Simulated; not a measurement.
C4H13BS at 3 levels of theory: results, times and hardware

C4H13BS (SMILES C[BH2-][SH+]C(C)C) has 19 atoms, and is taken here as neutral and with spin multiplicity 1. A run at the CCSD(T)/def2-SVP level (153 basis functions) took 74 s, on 2 threads of an Arm Neoverse V1. Every run below took under five minutes.

Neighbour distances include: C–S 1.84 Å, B–S 2.02 Å, C–C 1.52 Å, B–C 1.61 Å. Single points, computed with an electronic-structure code. Each one ran with 2 threads of an Arm Neoverse V1.

Method   Basis                       Energy (hartree)  Correlation energy (hartree)  Wall time  Notes
MP2      def2-TZVPP (379 functions)  −582.34623        −1.03006                      22 s       10 frozen orbitals
CCSD(T)  def2-SVP (153 functions)    −581.93048        −0.95136                      74 s       10 frozen orbitals

No cost ratio is given, since the runs differ in settings.

Another geometry was used too. Neighbour distances include: C–S 1.86 Å, B–S 2.07 Å, C–C 1.52 Å, B–C 1.61 Å. Single point, run with an electronic-structure code. Settings: def2-SVP (153 functions); no search from other starts. r²SCAN-D4 took 4.5 s on 2 threads of an Arm Neoverse V1. Result: energy −582.87496 hartree, HOMO–LUMO gap 5.91 eV.

The CCSD(T)/def2-SVP run was launched with:
    dft run input.yaml --threads 2 --pin off --max-ram 6090MiB --events-out events.jsonl --progress --plain --runs-dir runs

Each time is the wall time of a single run on a host shared with other jobs, which makes it rough. The program was a development build of December 2026, and later builds may differ in speed. Unless noted, its times include a search for a lower state from other starts. Results belong to these settings; their convergence is not shown here.
